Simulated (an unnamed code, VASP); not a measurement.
# La8ZnGa7O24: results and run times by method

The system is a supercell of composition La8ZnGa7O24. A run at the HSE06 level (40 atoms, 1×1×1 shifted k mesh) finished in 2.3 min in the unnamed code, on 8 threads of an Intel Xeon 6975P-C (Granite Rapids).

Cell: 40 atoms, edges of 7.729 Å, angles of 90°, 11.54 Å³ per atom. Single points with forces, populations and analysis of states, run with the unnamed code. Settings: a 1×1×1 shifted k mesh; spin-polarised; symmetry off. Each one ran with 8 threads of an Intel Xeon 6975P-C (Granite Rapids).

| Method | Basis | Gap (eV) | Largest force (eV/Å) | Net moment (μB) | Wall time |
| --- | --- | --- | --- | --- | --- |
| r²SCAN | PAW, 500 eV | 1.19 | 0.361 | 1.00 | 21 s |
| HSE06 | PAW, 420 eV | 2.32 | 0.481 | 1.00 | 2.3 min |

No cost ratio is given, since the runs differ in settings. At one k point in this cell, the results of HSE06 may be off.

The cell is the same as above. Single point with forces, stress, populations and fields on a grid, run with VASP 6.6.1. Settings: plane waves to 520 eV with PAW (Ga_d, La, O, Zn); a 1×1×1 shifted k mesh; spin-polarised; symmetry off. PBEsol result: gap 0.73 eV, pressure 11.5 GPa, largest force 0.055 eV/Å, net moment 1.00 μB.

The HSE06 run was launched with `dft run in.yaml --threads 8 --pin off --max-ram 13300MiB --runs-dir r --events-out ev --progress --plain`.

Times are wall-clock times, each measured once on a shared host, where other jobs can slow it. The times of the unnamed code are those of a development build of December 2026. With spin, its times can include a search for a lower state. Gaps lie between the cell's highest filled and lowest empty level on the k mesh. The 1×1×1 mesh is coarse, and a denser one would cost more. Results belong to these settings; their convergence is not shown here.
